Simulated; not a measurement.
# How long does CCSD(T) take for C4H2ClFO?

C4H2ClFO (SMILES Fc1coc(Cl)c1) has 9 atoms, and is taken here as neutral and with spin multiplicity 1. A run at the CCSD(T)/def2-SVP level (112 basis functions) finished in 26 s, on 2 threads of an Intel Xeon at 2.5 GHz (Skylake/Cascade Lake). Every run below took under a minute.

Neighbour distances include: C–Cl 1.71 Å, C–F 1.33 Å, C–O 1.36 to 1.37 Å, C–C 1.38 to 1.43 Å. Single points, run with an electronic-structure code. Hardware for each run: 2 threads of an Intel Xeon at 2.5 GHz (Skylake/Cascade Lake).
- MP2 (def2-TZVPP, 256 functions; 11 frozen orbitals): 19 s; energy −787.80976 hartree, correlation energy −1.28971 hartree
- CCSD(T) (def2-SVP, 112 functions; 11 frozen orbitals): 26 s; energy −787.05484 hartree, correlation energy −1.08106 hartree

No cost ratio is given, since the runs differ in settings.

Another geometry was used too. Neighbour distances include: C–Cl 1.70 Å, C–F 1.33 Å, C–O 1.34 to 1.35 Å, C–C 1.36 to 1.42 Å. Single point, run with an electronic-structure code. Settings: def2-SVP (112 functions); no search from other starts. r²SCAN-D4 took 3.6 s on 2 threads of an Intel Xeon at 2.5 GHz (Skylake/Cascade Lake). Result: energy −788.26372 hartree, HOMO–LUMO gap 4.94 eV.

The CCSD(T)/def2-SVP run was launched with `dft run input.yaml --threads 2 --pin off --max-ram 5220MiB --events-out events.jsonl --progress --plain --runs-dir runs`.

Each time is the wall time of a single run on a shared host, where other jobs can slow it. The program was a development build of December 2026, and later builds may differ in speed. Unless noted, its times include a search for a lower state from other starts. The results hold for the settings shown, and need not be converged.
